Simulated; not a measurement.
# Timings for C2H4InK: r²SCAN, CCSD(T) and more

C2H4InK (SMILES C=[CH][InH][K]) has 8 atoms, and is taken here as neutral and with spin multiplicity 1. A run at the CCSD(T)/def2-SVP level (98 basis functions) finished in 20 s, on 2 threads of an Intel Xeon at 2.5 GHz (Skylake/Cascade Lake). Every run below took under a minute.

Neighbour distances include: K–In 3.36 Å, In–C 2.25 Å, C–C 1.34 Å, In–H 1.80 Å. Single points, computed with an electronic-structure code. Settings: core potential. Hardware for each run: 2 threads of an Intel Xeon at 2.5 GHz (Skylake/Cascade Lake).
- PBE0 (def2-TZVPD, 202 functions; also forces): 14 s; energy −868.38875 hartree, HOMO–LUMO gap 2.75 eV, dipole 10.02 D
- MP2 (def2-TZVPP, 201 functions; 11 frozen orbitals): 18 s; energy −867.19593 hartree, correlation energy −0.78523 hartree
- CCSD(T) (def2-SVP, 98 functions; 11 frozen orbitals): 20 s; energy −866.70867 hartree, correlation energy −0.46787 hartree

No ratio to PBE0/def2-TZVPD is drawn for MP2/def2-TZVPP or CCSD(T)/def2-SVP, since the runs differ in settings.

Another geometry was used too. Neighbour distances include: K–In 3.23 Å, In–C 2.29 Å, C–C 1.32 Å, In–H 1.93 Å. Single point, run with an electronic-structure code. Settings: def2-SVP (98 functions); no search from other starts; core potential. r²SCAN-D4 took 3.3 s on 2 threads of an Intel Xeon at 2.5 GHz (Skylake/Cascade Lake). Result: energy −868.46510 hartree.

The CCSD(T)/def2-SVP run was launched with `dft run input.yaml --threads 2 --pin off --max-ram 4350MiB --events-out events.jsonl --progress --plain --runs-dir runs`.

Times are wall-clock times, each measured once on a shared host, where other jobs can slow it. The times of the program are those of a development build of December 2026. Unless noted, its times include a search for a lower state from other starts. Results belong to these settings; their convergence is not shown here.
